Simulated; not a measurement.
# The cost of calculations on Ga64HO95

The system is a supercell of composition Ga64HO95 with a charge of −1 per cell. A run at the HSE06 level (160 atoms, 1×1×1 k mesh) finished in 57 s, on one NVIDIA H100 GPU and 4 threads of an AMD EPYC 7R13 (Zen 3), building on an earlier run. Every run below took under a minute.

Cell: 160 atoms, edges of 12.456, 12.333 and 11.754 Å, angles of 90°, 103.7° and 90°, 10.96 Å³ per atom. Single points with forces, computed with an electronic-structure code. Settings: no spin polarisation. Each run used one NVIDIA H100 GPU and 4 threads of an AMD EPYC 7R13 (Zen 3).

| Method | Basis | k mesh | Gap (eV) | Largest force (eV/Å) | Wall time | Notes |
| --- | --- | --- | --- | --- | --- | --- |
| PBE | PAW (an earlier set), 420 eV | 2×2×2 shifted | 0.73 | 0.060 | 48 s | started from an earlier run; also populations and analysis of states |
| r²SCAN | PAW (an earlier set), 500 eV | 1×1×1 | 1.55 | 0.248 | 7.3 s |  |
| HSE06 | PAW (an earlier set), 420 eV | 1×1×1 | 1.73 | 0.354 | 57 s | started from an earlier run; also populations and analysis of states |

No ratio to PBE is drawn for r²SCAN or HSE06, since the runs differ in settings. At one k point in this cell, the results of HSE06 may be off.

Each time is the wall time of a single run on a host shared with other jobs, which makes it rough. Other jobs may have used the GPU too. The program was a development build of December 2026, and later builds may differ in speed. Gaps lie between the cell's highest filled and lowest empty level on the k mesh. The results hold for the settings shown, and need not be converged.
